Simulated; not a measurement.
What PBE and CCSD(T) cost for Hf2S2

Hf2S2 has 4 atoms, and is taken here with a charge of +1 and with spin multiplicity 2. A run at the CCSD(T)/def2-TZVP level (154 basis functions) finished in 3.8 min, on 4 threads of an Arm Neoverse V1, building on an earlier run.

Neighbour distances: Hf–Hf 2.63 Å, Hf–S 2.39 Å. Single points, computed with an electronic-structure code. Settings: def2-TZVP (154 functions); unrestricted; no search from other starts; core potential; started from an earlier run. Each one ran with 4 threads of an Arm Neoverse V1.

Method     Energy (hartree)  Correlation energy (hartree)  Wall time  Notes
LDA        −889.35685        –                             2.0 s
PBE-D4     −892.01540        –                             4.0 s
B97M-V     −892.10349        –                             16 s
r²SCAN-D4  −892.28723        –                             25 s
HF         −889.89391        –                             8.0 s
PBE0-D4    −891.99552        –                             15 s       also forces
ωB97M-V    −892.07583        –                             63 s
PBE-QIDH   −891.61927        –                             14 s       10 frozen orbitals
RPA@PBE    −891.14977        −1.34033                      8.5 s      10 frozen orbitals
CCSD(T)    −890.82563        −0.93171                      3.8 min    10 frozen orbitals

No ratio to PBE-D4 is drawn for the higher levels, because of different settings or a start from an earlier run. ⟨S²⟩ of the unrestricted determinant reaches 1.43, against 0.75 for a pure spin state. The T1 diagnostic reaches 0.067, so coupled cluster is less dependable here than usual.

The CCSD(T) run was launched with:
    dft run in.yaml --threads 4 --pin off --events-out ev --progress --plain --max-ram 3916MiB

Times are wall-clock times, each measured once on a shared host, where other jobs can slow it. The program was a development build of December 2026, and later builds may differ in speed. Results belong to these settings; their convergence is not shown here.
